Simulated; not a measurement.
# What HF and r²SCAN cost for C4H6F8O3Ru

C4H6F8O3Ru has 22 atoms, and is taken here as neutral and with spin multiplicity 1. A run at the r²SCAN-D4/def2-SVP level (271 basis functions) finished in 2.2 s, on 8 threads of an Intel Xeon 6975P-C (Granite Rapids). Every run below took under ten seconds.

Neighbour distances include: Ru–F 2.33 Å, Ru–O 2.27 to 2.31 Å, Ru–C 1.96 to 1.99 Å, C–F 1.35 to 1.41 Å. Single points, run with an electronic-structure code. Each one ran with 8 threads of an Intel Xeon 6975P-C (Granite Rapids).
- r²SCAN-D4 (def2-SVP, 271 functions; no search from other starts; core potential): 2.2 s; energy −1273.96466 hartree, HOMO–LUMO gap 1.94 eV
- HF (STO-3G, 108 functions): 3.3 s; energy −5556.62124 hartree

No cost ratio is given, since the runs differ in settings.

The r²SCAN-D4/def2-SVP run was launched with `dft run input.yaml --threads 8 --pin off --max-ram 27840MiB --events-out events.jsonl --progress --plain --runs-dir runs`.

Each time is the wall time of a single run on a shared host, where other jobs can slow it. The times of the program are those of a development build of December 2026. Unless noted, its times include a search for a lower state from other starts. Results belong to these settings; their convergence is not shown here.
